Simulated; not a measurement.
C2H8GeS: results and run times by method

C2H8GeS (SMILES SC[CH2][GeH3]) has 12 atoms, and is taken here as neutral and with spin multiplicity 1. A run at the r²SCAN-D4/def2-SVP level (118 basis functions) needed 1.6 s, on 2 threads of an Intel Xeon Platinum 8488C (Sapphire Rapids).

Neighbour distances include: Ge–C 1.98 Å, C–S 1.83 Å, C–C 1.51 Å, Ge–H 1.49 Å. Single points, computed with an electronic-structure code. Each one ran with 2 threads of an Intel Xeon Platinum 8488C (Sapphire Rapids).

Method     Basis                     Energy (hartree)  Wall time  Notes
r²SCAN-D4  def2-SVP (118 functions)  −2555.67709       1.6 s      no search from other starts
HF         STO-3G (45 functions)     −2524.41784       0.22 s

No ratio is drawn from the two times, since the runs differ in settings.

The r²SCAN-D4/def2-SVP run was launched with:
    dft run input.yaml --threads 2 --pin off --max-ram 4350MiB --events-out events.jsonl --progress --plain --runs-dir runs

Times are wall-clock times, each measured once on a shared host, where other jobs can slow it. The program was a development build of December 2026, and later builds may differ in speed. Unless noted, its times include a search for a lower state from other starts. The results hold for the settings shown, and need not be converged.
